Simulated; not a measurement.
# C4H4O2Se: results and run times by method

C4H4O2Se has 11 atoms, and is taken here as neutral and with spin multiplicity 1. A run at the CCSD(T)/def2-SVP level (136 basis functions) finished in 29 s, on 4 threads of an Arm Neoverse V1. Every run below took under a minute.

Neighbour distances: C–Se 1.92 to 2.45 Å, C–O 1.19 to 1.37 Å, C–C 1.34 to 1.49 Å, C–H 1.09 to 1.11 Å. Single points, computed with an electronic-structure code. Each one ran with 4 threads of an Arm Neoverse V1.
- MP2 (def2-TZVPP, 290 functions; 15 frozen orbitals): 7.8 s; energy −2704.79896 hartree, correlation energy −1.36376 hartree
- CCSD(T) (def2-SVP, 136 functions; 15 frozen orbitals): 29 s; energy −2703.96617 hartree, correlation energy −1.18679 hartree

No cost ratio is given, since the runs differ in settings.

The CCSD(T)/def2-SVP run was launched with `dft run input.yaml --threads 4 --pin off --max-ram 7830MiB --events-out events.jsonl --progress --plain --runs-dir runs`.

Each time is the wall time of a single run on a shared host, where other jobs can slow it. The times of the program are those of a development build of December 2026. Unless noted, its times include a search for a lower state from other starts. Results belong to these settings; their convergence is not shown here.
